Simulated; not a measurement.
# B3N3H6S2: results and run times by method

B3N3H6S2 (SMILES SB1NBN(S)BN1) has 14 atoms, and is taken here as neutral and with spin multiplicity 1. A run at the CCSD(T)/def2-SVP level (150 basis functions) took 2.1 min, on 2 threads of an Intel Xeon at 2.5 GHz (Skylake/Cascade Lake). Every run below took under five minutes.

Neighbour distances include: N–S 1.75 Å, B–S 1.84 Å, B–N 1.43 to 1.44 Å, S–H 1.35 to 1.36 Å. Single points, run with an electronic-structure code. Hardware for each run: 2 threads of an Intel Xeon at 2.5 GHz (Skylake/Cascade Lake).
- MP2 (def2-TZVPP, 354 functions; 16 frozen orbitals): 66 s; energy −1037.58800 hartree, correlation energy −1.24604 hartree
- CCSD(T) (def2-SVP, 150 functions; 16 frozen orbitals): 2.1 min; energy −1036.89281 hartree, correlation energy −1.09490 hartree

No cost ratio is given, since the runs differ in settings.

Another geometry was used too. Neighbour distances include: N–S 1.74 Å, B–S 1.82 Å, B–N 1.41 to 1.43 Å, S–H 1.33 to 1.34 Å. Single point, run with an electronic-structure code. Settings: def2-SVP (150 functions); no search from other starts. r²SCAN-D4 took 8.1 s on 2 threads of an Intel Xeon at 2.5 GHz (Skylake/Cascade Lake). Result: energy −1038.44010 hartree, HOMO–LUMO gap 5.41 eV.

The CCSD(T)/def2-SVP run was launched with `dft run input.yaml --threads 2 --pin off --max-ram 5220MiB --events-out events.jsonl --progress --plain --runs-dir runs`.

Times are wall-clock times, each measured once on a shared host, where other jobs can slow it. The times of the program are those of a development build of December 2026. Unless noted, its times include a search for a lower state from other starts. The results hold for the settings shown, and need not be converged.
